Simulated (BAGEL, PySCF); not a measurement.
# Timings for C3H4S: HF and ωB97X

C3H4S (SMILES C[CH]C#[S+]) has 8 atoms, and is taken here with a charge of +1 and with spin multiplicity 2. A run at the ωB97X-D3(BJ)/def2-TZVP level (154 basis functions) finished in 12 s in PySCF, on 1 thread of an Arm Neoverse V1. Every run below took under a minute.

Neighbour distances: C–S 1.52 Å, C–C 1.35 to 1.47 Å, C–H 1.10 to 1.11 Å. Single point, run with PySCF 2.14.0 (with in-house routines). Settings: def2-TZVP (154 functions); unrestricted; density fitting. ωB97X-D3(BJ) took 12 s on 1 thread of an Arm Neoverse V1. Result: energy −514.68049 hartree.

Another geometry was used too. Neighbour distances: C–S 1.55 Å, C–C 1.30 to 1.50 Å, C–H 1.09 Å. Single point, computed with BAGEL 1.2.2. Settings: def2-SVPD (119 functions); unrestricted; density fitting with qzvpp-jkfit. HF took 5.4 s on 1 thread of an Intel Xeon Platinum 8488C (Sapphire Rapids). Result: energy −512.93840 hartree.

⟨S²⟩ of the unrestricted determinant reaches 0.97, against 0.75 for a pure spin state.

Times are wall-clock times, each measured once on a host shared with other jobs, which makes it rough. Results belong to these settings; their convergence is not shown here.
